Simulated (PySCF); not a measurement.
# Timings for GdPH3: BLYP, B3LYP and more

GdPH3 has 5 atoms, and is taken here with a charge of +3 and with spin multiplicity 1. A run at the B3LYP level (66 basis functions) needed 4.5 s in PySCF, on 2 threads of an Arm Neoverse V2, building on an earlier run. Every run below took under ten seconds.

Neighbour distances: Gd–P 2.93 Å, P–H 1.43 Å. Single points with forces, computed with PySCF 2.14.0. Settings: Gd lcecp-1-SVP with ECP53, P def2-SVP, H def2-SVP (66 functions); density fitting; 7 f electrons in the core, outside the multiplicity; started from an earlier run.
- BLYP: 5.9 s on 2 threads of an AMD EPYC (Zen 3); energy −377.57718 hartree, HOMO–LUMO gap 2.41 eV
- TPSS: 8.6 s on 2 threads of an AMD EPYC (Zen 3); energy −377.65243 hartree, HOMO–LUMO gap 2.85 eV
- r²SCAN: 7.5 s on 2 threads of an AMD EPYC (Zen 3); energy −377.60213 hartree, HOMO–LUMO gap 3.37 eV
- B3LYP: 4.5 s on 2 threads of an Arm Neoverse V2; energy −377.64447 hartree, HOMO–LUMO gap 4.00 eV
- ωB97X: 6.7 s on 2 threads of an AMD EPYC (Zen 3); energy −377.61752 hartree, HOMO–LUMO gap 9.14 eV

No ratio to BLYP is drawn for the higher levels, because of different hardware or a start from an earlier run.

The B3LYP run was launched with `OMP_NUM_THREADS=2 python run.py`.

Each time is the wall time of a single run on a shared host, where other jobs can slow it. Results belong to these settings; their convergence is not shown here.
